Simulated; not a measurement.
# Timings for CH8MgOSi: PBE, CCSD(T) and more

CH8MgOSi has 12 atoms, and is taken here as neutral and with spin multiplicity 1. A run at the CCSD(T)/def2-TZVPP level (248 basis functions) needed 2.6 min, on 4 threads of an Arm Neoverse V1. Every run below took under five minutes.

Neighbour distances include: Si–O 1.68 Å, Mg–O 2.12 Å, Mg–C 2.10 Å, Si–H 1.48 Å. The geometry need not be a minimum. Single points, run with an electronic-structure code. Each run used 4 threads of an Arm Neoverse V1.

| Method | Basis | Energy (hartree) | Correlation energy (hartree) | HOMO–LUMO gap (eV) | Wall time | Notes |
| --- | --- | --- | --- | --- | --- | --- |
| LDA | def2-TZVPP (248 functions) | −604.70309 | – | – | 1.2 s |  |
| PBE-D4 | def2-TZVPP (248 functions) | −607.36994 | – | – | 2.0 s |  |
| B97M-V | def2-TZVPP (248 functions) | −607.66120 | – | – | 9.0 s |  |
| r²SCAN-D4 | def2-TZVPP (248 functions) | −607.67602 | – | – | 3.7 s |  |
| HF | STO-3G (36 functions) | −598.62342 | – | – | 0.10 s |  |
| B3LYP-D4 | def2-TZVPP (248 functions) | −607.86423 | – | – | 2.6 s |  |
| PBE0-D4 | def2-TZVPP (248 functions) | −607.43152 | – | 5.34 | 2.8 s |  |
| ωB97M-V | def2-TZVPP (248 functions) | −607.69631 | – | – | 8.5 s |  |
| PBE-QIDH | def2-TZVPP (248 functions) | −607.29607 | – | – | 4.7 s | 8 frozen orbitals |
| MP2 | def2-QZVPP (487 functions) | −606.90240 | −0.85960 | – | 19 s | 8 frozen orbitals |
| RPA@PBE | def2-TZVPP (248 functions) | −607.28628 | −1.31514 | – | 5.5 s | 8 frozen orbitals |
| CCSD(T) | def2-TZVPP (248 functions) | −606.87119 | −0.85266 | – | 2.6 min | 8 frozen orbitals |

At the same numerical settings on the same kind of machine, PBE-QIDH/def2-TZVPP took about 2.3 times as long as PBE-D4/def2-TZVPP, RPA@PBE/def2-TZVPP about 2.7 times and CCSD(T)/def2-TZVPP about 78 times. No ratio to PBE-D4/def2-TZVPP is drawn for MP2/def2-QZVPP, since the runs differ in settings.

The CCSD(T)/def2-TZVPP run was launched with `dft run in.yaml --threads 4 --pin off --events-out ev --progress --plain --max-ram 9574MiB`.

Each time is the wall time of a single run on a shared host, where other jobs can slow it. The program was a development build of December 2026, and later builds may differ in speed. Unless noted, its times include a search for a lower state from other starts. The results hold for the settings shown, and need not be converged.
